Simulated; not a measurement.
Timings for TaNi3: PBE and r²SCAN

The system is a crystal of composition TaNi3. A relaxation of cell and atoms at the r²SCAN level (4 atoms, 5×5×5 k mesh) needed 15 s, on 1 thread of an Arm Neoverse V2.

Starting cell: 4 atoms, space group Pm-3m, edges of 3.633 Å, angles of 90°, 11.99 Å³ per atom. Relaxation of cell and atoms, computed with an electronic-structure code. Further output: fields on a grid. Settings: plane waves to 500 eV with PAW; a 5×5×5 k mesh; no spin polarisation. r²SCAN took 15 s on 1 thread of an Arm Neoverse V2. Result: relaxed volume 12.12 Å³/atom, no gap.

Starting cell: 4 atoms, space group Pm-3m, edges of 3.623 Å, angles of 90°, 11.89 Å³ per atom. Relaxation of cell and atoms, computed with an electronic-structure code. Settings: plane waves to 420 eV with PAW; a 6×6×6 k mesh; no spin polarisation. PBE took 19 s on 1 thread of an Arm Neoverse N1. Result: relaxed volume 12.50 Å³/atom, no gap.

The r²SCAN run was launched with:
    dft run input.yaml --threads 1 --pin off --max-ram 2560MiB --backend cpu --events-out ev --progress --plain --runs-dir out

Times are wall-clock times, each measured once on a host shared with other jobs, which makes it rough. The program was a development build of December 2026, and later builds may differ in speed. The results hold for the settings shown, and need not be converged.
